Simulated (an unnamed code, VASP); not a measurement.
# WB16N18 at 3 levels of theory: results, times and hardware

The system is a supercell of composition WB16N18. A run at the HSE06 level (35 atoms, 1×1×1 shifted k mesh) took 20 s in the unnamed code, on one NVIDIA H100 GPU and 2 threads of an AMD EPYC 7R13 (Zen 3), building on an earlier run.

Cell: 35 atoms, edges of 7.465, 7.465 and 6.495 Å, angles of 90°, 90° and 120°, 8.96 Å³ per atom. Single points with forces, run with the unnamed code. Settings: a 1×1×1 shifted k mesh; no spin polarisation. Hardware for each run: one NVIDIA H100 GPU and 2 threads of an AMD EPYC 7R13 (Zen 3).
- PBE (plane waves to 550 eV with PAW (an earlier set)): 13 s; gap 1.41 eV, largest force 0.022 eV/Å
- r²SCAN (plane waves to 500 eV with PAW (an earlier set)): 15 s; gap 1.62 eV, largest force 0.675 eV/Å
- HSE06 (plane waves to 420 eV with PAW (an earlier set); started from an earlier run; also populations and analysis of states): 20 s; gap 2.45 eV, largest force 1.141 eV/Å

No ratio to PBE is drawn for r²SCAN or HSE06, since the runs differ in settings.

The cell is the same as above. Single points with forces and stress, computed with VASP 6.6.1. Settings: a 1×1×1 shifted k mesh; no spin polarisation; symmetry off. Each run used 1 MPI rank on an Intel Xeon.
- PBE (plane waves to 520 eV with PAW (B, N, W_sv); also fields on a grid): gap 1.41 eV, pressure 5.9 GPa, largest force 0.307 eV/Å
- r²SCAN (plane waves to 580 eV with PAW (B, N, W_sv)): gap 1.62 eV, pressure 2.2 GPa, largest force 0.320 eV/Å
- HSE06 (plane waves to 520 eV with PAW (B, N, W_sv); PRECFOCK = Fast; also fields on a grid): gap 2.52 eV, pressure −0.4 GPa, largest force 0.853 eV/Å

The gap is 1.11 eV wider with HSE06 than with PBE.

Each step of the HSE06 (VASP) run was launched with `mpirun -np 1 vasp_std > vasp.out`.

Each time is the wall time of a single run on a host shared with other jobs, which makes it rough. Other jobs may have used the GPU too. The unnamed code was a development build of December 2026, and later builds may differ in speed. Gaps lie between the cell's highest filled and lowest empty level on the k mesh. The 1×1×1 mesh is coarse, and a denser one would cost more. Results belong to these settings; their convergence is not shown here.
